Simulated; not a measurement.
# The cost of calculations on CHKO

CHKO (SMILES [CH+]1[O][K-]1) has 4 atoms, and is taken here as neutral and with spin multiplicity 3, which need not be its ground state. A run at the CCSD(T)/def2-TZVPP level (109 basis functions) finished in 79 s, on 1 thread of an Intel Xeon at 2.5 GHz (Skylake/Cascade Lake). Every run below took under five minutes.

Neighbour distances: K–O 2.33 Å, K–C 2.91 Å, C–O 1.24 Å, C–H 1.09 Å. Single points, run with an electronic-structure code. Settings: unrestricted. Each one ran with 1 thread of an Intel Xeon at 2.5 GHz (Skylake/Cascade Lake).
- r²SCAN-D4 (def2-SVP, 57 functions; no search from other starts): 7.2 s; energy −713.50876 hartree
- HF (STO-3G, 24 functions): 1.6 s; energy −704.80253 hartree

No cost ratio is given, since the runs differ in settings. ⟨S²⟩ of the unrestricted determinant reaches 2.37, against 2.00 for a pure spin state.

Another geometry was used too. Neighbour distances: K–O 2.54 Å, K–C 2.81 Å, C–O 1.24 Å, C–H 1.11 Å. Single point, computed with an electronic-structure code. Settings: def2-TZVPP (109 functions); unrestricted. CCSD(T) (7 frozen orbitals) took 79 s on 1 thread of an Intel Xeon at 2.5 GHz (Skylake/Cascade Lake). Result: energy −713.01049 hartree, correlation energy −0.57116 hartree.

The T1 diagnostic reaches 0.046, so coupled cluster is less dependable here than usual.

Another geometry was used too. Neighbour distances: K–O 2.49 Å, K–C 2.57 Å, C–O 1.24 Å, C–H 1.14 Å. Single point, run with an electronic-structure code. Settings: def2-TZVPD (122 functions); unrestricted. PBE0 took 30 s on 1 thread of an Intel Xeon at 2.5 GHz (Skylake/Cascade Lake). Result: energy −713.50924 hartree.

The CCSD(T)/def2-TZVPP run was launched with `dft run input.yaml --threads 1 --pin off --max-ram 2610MiB --events-out events.jsonl --progress --plain --runs-dir runs`.

Each time is the wall time of a single run on a host shared with other jobs, which makes it rough. The times of the program are those of a development build of December 2026. Unless noted, its times include a search for a lower state from other starts. The results hold for the settings shown, and need not be converged.
